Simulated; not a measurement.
# The cost of calculations on PHTeS

PHTeS (SMILES SP=[Te]) has 4 atoms, and is taken here as neutral and with spin multiplicity 3, which need not be its ground state. A run at the PBE0/def2-TZVPD level (157 basis functions) needed 9.0 s, on 2 threads of an Arm Neoverse V1. Every run below took under ten seconds.

Neighbour distances: P–Te 2.30 Å, P–S 2.11 Å, S–H 1.35 Å. Single point, run with an electronic-structure code. Settings: def2-TZVPD (157 functions); unrestricted; core potential. PBE0 took 9.0 s on 2 threads of an Arm Neoverse V1. Result: energy −1007.92667 hartree.

Another geometry was used too. Neighbour distances: P–Te 2.31 Å, P–S 2.09 Å, S–H 1.33 Å. Single point, computed with an electronic-structure code. Settings: def2-SVP (67 functions); unrestricted; no search from other starts; core potential. r²SCAN-D4 took 2.1 s on 2 threads of an Arm Neoverse V1. Result: energy −1007.96683 hartree.

The PBE0/def2-TZVPD run was launched with `dft run input.yaml --threads 2 --pin off --max-ram 4350MiB --events-out events.jsonl --progress --plain --runs-dir runs`.

Times are wall-clock times, each measured once on a host shared with other jobs, which makes it rough. The program was a development build of December 2026, and later builds may differ in speed. Unless noted, its times include a search for a lower state from other starts. Results belong to these settings; their convergence is not shown here.
